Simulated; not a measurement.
# The cost of calculations on BaI2

The system is a crystal of composition BaI2. A run at the r²SCAN level (6 atoms, 4×4×6 k mesh) needed 39 s, on 2 threads of an Arm Neoverse V1.

Cell: 6 atoms, space group P4_2/mnm, edges of 8.037, 8.037 and 5.292 Å, angles of 90°, 56.97 Å³ per atom. Single points with forces, stress and bands on a path, computed with an electronic-structure code. Settings: a 4×4×6 k mesh; no spin polarisation. Each run used 2 threads of an Arm Neoverse V1.

| Method | Basis | Gap (eV) | Pressure (GPa) | Largest force (eV/Å) | Wall time |
| --- | --- | --- | --- | --- | --- |
| PBE | PAW, 420 eV | 3.86 | 0.2 | 0.015 | 17 s |
| r²SCAN | PAW, 500 eV | 4.32 | 0.0 | 0.002 | 39 s |

No cost ratio is given, since the runs differ in settings.

The r²SCAN run was launched with `dft run input.yaml --threads 2 --pin off --max-ram 3686MiB --backend cpu --events-out ev --progress --plain --runs-dir out`.

Each time is the wall time of a single run on a host shared with other jobs, which makes it rough. The program was a development build of December 2026, and later builds may differ in speed. Gaps are read on the k mesh, which can miss the band edges. Results belong to these settings; their convergence is not shown here.
